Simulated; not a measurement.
# How long does r²SCAN take for GaSiNHO?

GaSiNHO (SMILES O=[Si]=[N][GaH]) has 5 atoms, and is taken here as neutral and with spin multiplicity 2. A run at the r²SCAN-D4/def2-SVP level (83 basis functions) needed 2.2 s, on 1 thread of an Intel Xeon 6975P-C (Granite Rapids). Every run below took under ten seconds.

Neighbour distances: Ga–N 1.92 Å, Si–O 1.50 Å, Si–N 1.60 Å, Ga–H 1.84 Å. Single points, computed with an electronic-structure code. Settings: unrestricted. Each run used 1 thread of an Intel Xeon 6975P-C (Granite Rapids).

| Method | Basis | Energy (hartree) | Wall time | Notes |
| --- | --- | --- | --- | --- |
| r²SCAN-D4 | def2-SVP (83 functions) | −2344.32842 | 2.2 s | no search from other starts |
| HF | STO-3G (38 functions) | −2314.57498 | 5.4 s |  |

No cost ratio is given, since the runs differ in settings.

The r²SCAN-D4/def2-SVP run was launched with `dft run input.yaml --threads 1 --pin off --max-ram 2610MiB --events-out events.jsonl --progress --plain --runs-dir runs`.

Each time is the wall time of a single run on a host shared with other jobs, which makes it rough. The program was a development build of December 2026, and later builds may differ in speed. Unless noted, its times include a search for a lower state from other starts. Results belong to these settings; their convergence is not shown here.
